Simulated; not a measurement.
How long does r²SCAN take for C2H3BrO?

C2H3BrO has 7 atoms, and is taken here with a charge of +1 and with spin multiplicity 2. A run at the r²SCAN-D3(BJ)-ATM/def2-TZVPP level (183 basis functions) finished in 9.0 s, on 2 threads of an Arm Neoverse V2. Every run below took under a minute.

Neighbour distances include: C–Br 1.73 Å, C–O 1.23 Å, C–C 1.22 Å, O–H 0.89 Å. The geometry need not be a minimum. Single point, run with an electronic-structure code. Settings: def2-TZVPP (183 functions); unrestricted. r²SCAN-D3(BJ)-ATM took 9.0 s on 2 threads of an Arm Neoverse V2. Result: energy −2726.93665 hartree.

Another geometry was used too. Neighbour distances include: C–Br 1.88 Å, C–O 1.42 Å, C–C 1.22 Å, O–H 0.99 Å. The geometry need not be a minimum. Single point with forces, run with an electronic-structure code. Settings: def2-TZVPP (183 functions); unrestricted; no search from other starts. BLYP took 12 s on 2 threads of an Arm Neoverse V2. Result: energy −2727.02825 hartree.

The r²SCAN-D3(BJ)-ATM run was launched with:
    dft run in.yaml --threads 2 --pin off --events-out ev --progress --plain --max-ram 4352MiB

Each time is the wall time of a single run on a shared host, where other jobs can slow it. The times of the program are those of a development build of December 2026. Unless noted, its times include a search for a lower state from other starts. The results hold for the settings shown, and need not be converged.
